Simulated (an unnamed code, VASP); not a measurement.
How long does HSE06 take for In4AsN3?

The system is a crystal of composition In4AsN3. A run at the HSE06 level (8 atoms, 4×2×2 k mesh) took 69 s in the unnamed code, on one NVIDIA H100 GPU and 2 threads of an AMD EPYC 7R13 (Zen 3).

Cell: 8 atoms, space group Amm2, edges of 3.680, 6.518 and 6.518 Å, angles of 70.7°, 90° and 90°, 18.44 Å³ per atom. Single points with forces, stress and bands on a path, run with the unnamed code. Settings: no spin polarisation.

Method  Basis        k mesh  Gap (eV)  Pressure (GPa)  Largest force (eV/Å)  Wall time  Hardware
PBE     PAW, 420 eV  8×4×4   none      3.2             0.095                 24 s       2 threads, AMD EPYC 7R13 (Zen 3)
r²SCAN  PAW, 500 eV  8×4×4   none      0.0             0.112                 26 s       2 threads, AMD EPYC 7R13 (Zen 3)
HSE06   PAW, 420 eV  4×2×2   none      −0.8            0.071                 69 s       1 × NVIDIA H100 + 2 threads, AMD EPYC 7R13 (Zen 3)

No ratio to PBE is drawn for r²SCAN or HSE06, since the runs differ in hardware or settings.

The cell is the same as above. Single points with forces and stress, run with VASP 6.6.1. Settings: no spin polarisation.

Method  Basis                      k mesh  Gap (eV)  Pressure (GPa)  Largest force (eV/Å)
PBE     PAW (As, In_d, N), 600 eV  8×4×4   none      3.3             0.105
r²SCAN  PAW (As, In_d, N), 660 eV  6×4×4   none      0.3             0.043
HSE06   PAW (As, In_d, N), 520 eV  4×2×2   0.22      −0.7            0.108

Starting cell: 8 atoms, space group Amm2, edges of 3.699, 6.616 and 6.616 Å, angles of 70.3°, 90° and 90°, 19.05 Å³ per atom. Relaxation of cell and atoms, run with the unnamed code. Settings: plane waves to 500 eV with PAW; a 6×4×4 k mesh; no spin polarisation. r²SCAN took 73 s on 2 threads of an AMD EPYC 7R13 (Zen 3). Result: relaxed volume 18.44 Å³/atom, no gap.

The r²SCAN (unnamed code, relaxation) run was launched with:
    dft run input.yaml --threads 2 --pin off --max-ram 20275MiB --backend cpu --events-out ev --progress --plain --runs-dir out

Times are wall-clock times, each measured once on a shared host, where other jobs can slow it. Other jobs may have used the GPU too. The times of the unnamed code are those of a development build of December 2026. Gaps are read on the k mesh, which can miss the band edges. The 4×2×2 mesh is coarse, and a denser one would cost more. Results belong to these settings; their convergence is not shown here.
